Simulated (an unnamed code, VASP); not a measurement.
# B31N32: PBEsol and HSE06

The system is a supercell of composition B31N32. A run at the HSE06 level (63 atoms, 1×1×1 shifted k mesh) finished in 19 s in the unnamed code, on one NVIDIA H100 GPU and 2 threads of an AMD EPYC 7R13 (Zen 3).

Cell: 63 atoms, edges of 7.212 Å, angles of 90°, 5.95 Å³ per atom. Single point with forces, populations and analysis of states, computed with the unnamed code. Settings: plane waves to 420 eV with PAW; a 1×1×1 shifted k mesh; spin-polarised; symmetry off. HSE06 took 19 s on one NVIDIA H100 GPU and 2 threads of an AMD EPYC 7R13 (Zen 3). Result: gap 2.42 eV, largest force 0.334 eV/Å, net moment 3.00 μB.

Cell: 63 atoms, edges of 7.212 Å, angles of 90°, 5.95 Å³ per atom. Its atoms' positions may differ from those above. Single point with forces, stress and populations, run with VASP 6.6.1. Settings: plane waves to 520 eV with PAW (B, N); a 1×1×1 shifted k mesh; spin-polarised; symmetry off; total moment held; PBEsol. Result: pressure 1.6 GPa, largest force 0.429 eV/Å, net moment 1.00 μB.

The HSE06 run was launched with `dft run in.yaml --threads 2 --pin off --max-ram 20900MiB --runs-dir r --events-out ev --progress --plain --backend cuda --devices 0, --max-vram 18GiB`.

Each time is the wall time of a single run on a shared host, where other jobs can slow it. Other jobs may have used the GPU too. The unnamed code was a development build of December 2026, and later builds may differ in speed. With spin, its times can include a search for a lower state. Gaps lie between the cell's highest filled and lowest empty level on the k mesh. The 1×1×1 mesh is coarse, and a denser one would cost more. The results hold for the settings shown, and need not be converged.
